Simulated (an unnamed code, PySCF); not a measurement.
# What r²SCAN cost for C6H10P

C6H10P (SMILES CC1=C(C)[PH2+]C=C1) has 17 atoms, and is taken here with a charge of +1 and with spin multiplicity 1.

Neighbour distances: C–P 1.79 to 1.80 Å, C–C 1.34 to 1.49 Å, P–H 1.38 Å, C–H 1.08 to 1.09 Å. Single points, computed with the unnamed code. Each run used 4 threads of an Arm Neoverse V2.
- r²SCAN-D4 (def2-SVP, 152 functions; no search from other starts): 1.8 s; energy −575.27600 hartree
- HF (STO-3G, 49 functions): 0.18 s; energy −566.96899 hartree

No ratio is drawn from the two times, since the runs differ in settings.

Another geometry was used too. Neighbour distances: C–P 1.78 to 1.80 Å, C–C 1.35 to 1.49 Å, P–H 1.38 Å, C–H 1.08 to 1.09 Å. NMR calculation, computed with PySCF 2.14.0 (with in-house routines). Settings: def2-SVPD (224 functions); density fitting; B97-2. Result: mean C shielding 99.0 ppm, mean H shielding 27.77 ppm, HOMO–LUMO gap 4.47 eV.

The r²SCAN-D4/def2-SVP run was launched with `dft run input.yaml --threads 4 --pin off --max-ram 7830MiB --events-out events.jsonl --progress --plain --runs-dir runs`.

Times are wall-clock times, each measured once on a shared host, where other jobs can slow it. The times of the unnamed code are those of a development build of December 2026. Unless noted, its times include a search for a lower state from other starts. Results belong to these settings; their convergence is not shown here.
